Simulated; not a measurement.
# The cost of calculations on In9

In9 has 9 atoms, and is taken here with a charge of −1 and with spin multiplicity 1. A run at the PBE0-D4/def2-SVP level (234 basis functions) finished in 22 s, on 4 threads of an Arm Neoverse V1, building on an earlier run. Every run below took under a minute.

Neighbour distances: In–In 2.93 to 3.52 Å. Single points, computed with an electronic-structure code. Settings: def2-SVP (234 functions); no search from other starts; core potential; started from an earlier run. Hardware for each run: 4 threads of an Arm Neoverse V1.

| Method | Energy (hartree) | HOMO–LUMO gap (eV) | Wall time | Notes |
| --- | --- | --- | --- | --- |
| PBE-D4 | −1711.67535 | 0.66 | 11 s | also forces |
| r²SCAN-D4 | −1712.23746 | 0.76 | 21 s |  |
| PBE0-D4 | −1711.62374 | 1.60 | 22 s |  |

No ratio to PBE-D4 is drawn for r²SCAN-D4 or PBE0-D4, since the runs differ in settings.

The PBE0-D4 run was launched with `dft run in.yaml --threads 4 --pin off --events-out ev --progress --plain --max-ram 6963MiB`.

Each time is the wall time of a single run on a host shared with other jobs, which makes it rough. The times of the program are those of a development build of December 2026. Results belong to these settings; their convergence is not shown here.
